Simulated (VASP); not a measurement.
# What PBE and r²SCAN cost for RbTl2N

The system is a crystal of composition RbTl2N. A run at the r²SCAN level (4 atoms, 8×8×8 k mesh) finished in 17 min in VASP, with 1 MPI rank on an Intel Xeon.

Cell: 4 atoms, space group Amm2, edges of 4.374, 6.479 and 6.479 Å, angles of 127.9°, 90° and 90°, 36.20 Å³ per atom. Single points with forces and stress, computed with VASP 6.6.1. Settings: plane waves to 520 eV with PAW (N, Rb_sv, Tl_d); an 8×8×8 k mesh; no spin polarisation.

| Method | Gap (eV) | Pressure (GPa) | Largest force (eV/Å) | Wall time | Hardware | Notes |
| --- | --- | --- | --- | --- | --- | --- |
| PBE | none | 0.0 | 0.019 | 6.7 min | 1 MPI rank, Intel Xeon Platinum 8488C (Sapphire Rapids) |  |
| r²SCAN | none | −1.0 | 0.223 | 17 min | 1 MPI rank, Intel Xeon | also fields on a grid |

No cost ratio is given, since the runs differ in hardware and settings. The time of r²SCAN includes a first step with PBE, which took 5.5 min.

Each step of the r²SCAN run was launched with `mpirun -np 1 vasp_std > vasp.out`.

Times are wall-clock times, each measured once on a shared host, where other jobs can slow it. Results belong to these settings; their convergence is not shown here.
